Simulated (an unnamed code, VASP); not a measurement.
# How long does r²SCAN take for AgTlS?

The system is a crystal of composition AgTlS. A relaxation of cell and atoms at the r²SCAN+rVV10 level (6 atoms, 6×6×2 k mesh) needed 55 min in VASP, with 1 MPI rank on an Intel Xeon.

Starting cell: 6 atoms, space group P6_3mc, edges of 4.283, 4.283 and 10.133 Å, angles of 90°, 90° and 120°, 26.83 Å³ per atom. Relaxation of cell and atoms, computed with VASP 6.6.1. Settings: plane waves to 550 eV with PAW (Ag, S, Tl_d); a 6×6×2 k mesh; no spin polarisation. r²SCAN+rVV10 took 55 min with 1 MPI rank on an Intel Xeon. Result: relaxed volume 27.28 Å³/atom, gap 0.37 eV.

The time of r²SCAN+rVV10 includes a first relaxation with PBE, which took 11 min.

Starting cell: 6 atoms, space group P1, edges of 4.276, 4.267 and 10.352 Å, angles of 89.5°, 90.7° and 120.2°, 27.20 Å³ per atom. Relaxation of cell and atoms, run with the unnamed code. Settings: plane waves to 420 eV with PAW; a 6×6×2 k mesh; no spin polarisation; PBEsol. Result: relaxed volume 23.20 Å³/atom, gap 0.16 eV.

Each step of the r²SCAN+rVV10 run was launched with `mpirun -np 1 vasp_std > vasp.out`.

Times are wall-clock times, each measured once on a host shared with other jobs, which makes it rough. The unnamed code was a development build of December 2026. Gaps are read on the k mesh, which can miss the band edges. The results hold for the settings shown, and need not be converged.
